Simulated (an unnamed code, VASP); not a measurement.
# What PBE and r²SCAN cost for Au9

The system is a slab of composition Au9. A run at the r²SCAN level (9 atoms, 9×9×1 k mesh) needed 20 min in VASP, with 1 MPI rank on an AMD EPYC (Zen 5).

Starting cell: 9 atoms, edges of 4.080, 2.885 and 27.540 Å, angles of 90°. Relaxation of the atoms, run with the unnamed code. Settings: plane waves to 420 eV with PAW; a 12×16×1 k mesh; no spin polarisation; PBE. Result: no gap.

Another structure of this composition: 9 atoms, edges of 4.911, 4.911 and 21.662 Å, angles of 90°, 90° and 120°. Single point with forces and stress, computed with VASP 6.6.1. Settings: plane waves to 440 eV with PAW (Au); a 9×9×1 k mesh; no spin polarisation. r²SCAN took 20 min with 1 MPI rank on an AMD EPYC (Zen 5). Result: no gap, largest force 0.014 eV/Å.

The time of r²SCAN includes a first step with PBE, which took 5.0 min.

Each step of the r²SCAN run was launched with `mpirun -np 1 vasp_std > vasp.out`.

Times are wall-clock times, each measured once on a shared host, where other jobs can slow it. Results belong to these settings; their convergence is not shown here.
